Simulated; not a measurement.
# What revPBE and r²SCAN0 cost for CH6AlNOZn

CH6AlNOZn has 11 atoms, and is taken here with a charge of −1 and with spin multiplicity 2. A run at the r²SCAN0/6-31G* level (106 basis functions) needed 14 s, on 4 threads of an AMD EPYC 7B13 (Zen 3).

Neighbour distances include: Zn–O 1.76 Å, Zn–C 1.92 Å, Al–O 1.67 Å, Al–N 1.77 Å. Single point, computed with an electronic-structure code. Settings: 6-31G* (106 functions); unrestricted. r²SCAN0 took 14 s on 4 threads of an AMD EPYC 7B13 (Zen 3). Result: energy −2193.02968 hartree.

Another geometry was used too. Neighbour distances include: Zn–O 1.83 Å, Zn–C 1.99 Å, Al–O 1.39 Å, Al–N 2.11 Å. The geometry need not be a minimum. Single point with forces, computed with an electronic-structure code. Settings: pcseg-2 (264 functions); unrestricted. revPBE-D3(BJ)-ATM took 4.7 s on 4 threads of an AMD EPYC 7B13 (Zen 3). Result: energy −2193.33361 hartree.

The r²SCAN0/6-31G* run was launched with `dft run in.yaml --threads 4 --pin off --events-out ev --progress --plain --max-ram 10444MiB`.

Each time is the wall time of a single run on a shared host, where other jobs can slow it. The program was a development build of December 2026, and later builds may differ in speed. Unless noted, its times include a search for a lower state from other starts. The results hold for the settings shown, and need not be converged.
